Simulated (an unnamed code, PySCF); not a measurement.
# The cost of calculations on C4H10N

C4H10N (SMILES [NH3+]C1CCC1) has 15 atoms, and is taken here with a charge of +1 and with spin multiplicity 1. A run at the CCSD(T)/def2-SVP level (120 basis functions) needed 17 s in the unnamed code, on 2 threads of an Intel Xeon at 2.7 GHz.

Neighbour distances: C–N 1.52 Å, C–C 1.54 to 1.55 Å, N–H 1.03 Å, C–H 1.10 Å. Single points, computed with the unnamed code. Hardware for each run: 2 threads of an Intel Xeon at 2.7 GHz.
- MP2 (def2-TZVPP, 295 functions; 5 frozen orbitals): 12 s; energy −212.46838 hartree, correlation energy −0.89194 hartree
- CCSD(T) (def2-SVP, 120 functions; 5 frozen orbitals): 17 s; energy −212.16090 hartree, correlation energy −0.81781 hartree

No cost ratio is given, since the runs differ in settings.

Another geometry was used too. Neighbour distances: C–N 1.50 Å, C–C 1.53 to 1.54 Å, N–H 1.03 Å, C–H 1.08 to 1.09 Å. NMR calculation with field gradients, computed with PySCF 2.14.0 (with in-house routines). Settings: pcSseg-1 (135 functions); density fitting; PBE0. Result: mean C shielding 156.4 ppm, mean H shielding 28.25 ppm, HOMO–LUMO gap 8.91 eV.

Neighbour distances: C–N 1.50 Å, C–C 1.53 to 1.54 Å, N–H 1.03 Å, C–H 1.08 to 1.09 Å. Single point, computed with the unnamed code. Settings: def2-SVP (120 functions); no search from other starts. r²SCAN-D4 took 2.9 s on 2 threads of an Intel Xeon at 2.7 GHz. Result: energy −212.63763 hartree.

The CCSD(T)/def2-SVP run was launched with `dft run input.yaml --threads 2 --pin off --max-ram 4350MiB --events-out events.jsonl --progress --plain --runs-dir runs`.

Times are wall-clock times, each measured once on a shared host, where other jobs can slow it. The times of the unnamed code are those of a development build of December 2026. Unless noted, its times include a search for a lower state from other starts. Results belong to these settings; their convergence is not shown here.
